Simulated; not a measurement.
# What PBE and HSE06 cost for PdS2

The system is a crystal of composition PdS2. A run at the HSE06 level (3 atoms, 6×6×4 k mesh) took 22 s, on 2 threads of an Arm Neoverse V2. Every run below took under a minute.

Cell: 3 atoms, space group P-3m1, edges of 3.560, 3.560 and 4.767 Å, angles of 90°, 90° and 120°, 17.44 Å³ per atom. Single points with forces and stress, run with an electronic-structure code. Settings: no spin polarisation.

| Method | Basis | k mesh | Gap (eV) | Pressure (GPa) | Largest force (eV/Å) | Wall time | Hardware | Notes |
| --- | --- | --- | --- | --- | --- | --- | --- | --- |
| PBE | PAW, 420 eV | 12×12×6 | none | 3.0 | 0.092 | 3.4 s | 2 threads, Arm Neoverse V2 | also bands on a path |
| r²SCAN | PAW, 500 eV | 6×6×4 | none | 1.3 | 0.004 | 2.1 s | 4 threads, Arm Neoverse N1 |  |
| HSE06 | PAW, 420 eV | 6×6×4 | none | −1.3 | 0.421 | 22 s | 2 threads, Arm Neoverse V2 | also fields on a grid |

No ratio to PBE is drawn for r²SCAN or HSE06, since the runs differ in hardware or settings.

Starting cell: 3 atoms, space group P-3m1, edges of 3.572, 3.572 and 4.489 Å, angles of 90°, 90° and 120°, 16.53 Å³ per atom. Relaxation of cell and atoms, run with an electronic-structure code. Settings: plane waves to 500 eV with PAW; a 12×12×6 k mesh; no spin polarisation. r²SCAN+rVV10 took 47 s on 2 threads of an Arm Neoverse V2. Result: relaxed volume 17.44 Å³/atom, no gap.

The HSE06 run was launched with `dft run input.yaml --threads 2 --pin off --max-ram 2211MiB --backend cpu --events-out ev --progress --plain --runs-dir out`.

Each time is the wall time of a single run on a host shared with other jobs, which makes it rough. The times of the program are those of a development build of December 2026. Results belong to these settings; their convergence is not shown here.
